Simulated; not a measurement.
# How long does RPA@PBE take for Zn7Se6I2?

Zn7Se6I2 has 15 atoms, and is taken here as neutral and with spin multiplicity 1. A run at the RPA@PBE/def2-SVP level (461 basis functions) took 31 s, on one NVIDIA H100 GPU and 2 threads of an AMD EPYC 7R13 (Zen 3), building on an earlier run. Every run below took under a minute.

Neighbour distances: Zn–I 2.49 to 2.75 Å, Se–Se 2.41 to 2.44 Å, Zn–Se 2.29 to 2.93 Å, Zn–Zn 2.34 to 2.84 Å. Single points, run with an electronic-structure code. Settings: no search from other starts. Each run used one NVIDIA H100 GPU and 2 threads of an AMD EPYC 7R13 (Zen 3).
- PBE-D4 (def2-SVP, 461 functions; density fitting; core potential; started from an earlier run; also forces): 15 s; energy −27453.51871 hartree, HOMO–LUMO gap 1.70 eV, dipole 6.92 D
- r²SCAN-D4 (def2-SVP, 461 functions; density fitting; core potential; started from an earlier run): 15 s; energy −27457.70809 hartree, HOMO–LUMO gap 1.95 eV
- HF (STO-3G, 288 functions): 48 s; energy −40243.93730 hartree, HOMO–LUMO gap 5.17 eV
- PBE0-D4 (def2-SVP, 461 functions; density fitting; core potential; started from an earlier run): 18 s; energy −27454.21105 hartree, HOMO–LUMO gap 3.23 eV
- MP2 (def2-SVP, 461 functions; 125 frozen orbitals; core potential; started from an earlier run): 21 s; energy −27437.81385 hartree, correlation energy −3.78665 hartree
- RPA@PBE (def2-SVP, 461 functions; 125 frozen orbitals; core potential; started from an earlier run): 31 s; energy −27438.76019 hartree, correlation energy −5.00550 hartree

No ratio to PBE-D4/def2-SVP is drawn for the higher levels, since the runs differ in settings. A busy host probably lengthened several of these runs.

The RPA@PBE/def2-SVP run was launched with `dft run in.yaml --threads 2 --pin off --events-out ev --progress --plain --max-ram 32768MiB --backend cuda --devices 0, --max-vram 18GiB`.

Each time is the wall time of a single run on a host shared with other jobs, which makes it rough. Other jobs may have used the GPU too. The times of the program are those of a development build of December 2026. The results hold for the settings shown, and need not be converged.
